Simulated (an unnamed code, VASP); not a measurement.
# How long does r²SCAN take for PtGe5?

The system is a crystal of composition PtGe5. A run at the r²SCAN level (6 atoms, 12×12×12 k mesh) needed 2.1 min in the unnamed code, on 1 thread of an Arm Neoverse V2.

Starting cell: 6 atoms, space group R-3m, edges of 6.601 Å, angles of 42°, 19.39 Å³ per atom. Relaxation of cell and atoms, run with VASP 6.6.1. Settings: plane waves to 500 eV with PAW (Ge_d, Pt); a 12×12×12 k mesh; no spin polarisation; PBE. Result: relaxed volume 19.79 Å³/atom, no gap.

Another cell: 6 atoms, space group R-3m, edges of 6.872 Å, angles of 39.6°, 19.80 Å³ per atom. Single point with forces and stress, computed with the unnamed code. Settings: plane waves to 500 eV with PAW; a 12×12×12 k mesh; no spin polarisation. r²SCAN took 2.1 min on 1 thread of an Arm Neoverse V2. Result: no gap, pressure −2.9 GPa, largest force 0.065 eV/Å.

The r²SCAN run was launched with `dft run input.yaml --threads 1 --pin off --max-ram 2560MiB --backend cpu --events-out ev --progress --plain --runs-dir out`.

Times are wall-clock times, each measured once on a host shared with other jobs, which makes it rough. The times of the unnamed code are those of a development build of December 2026. The results hold for the settings shown, and need not be converged.
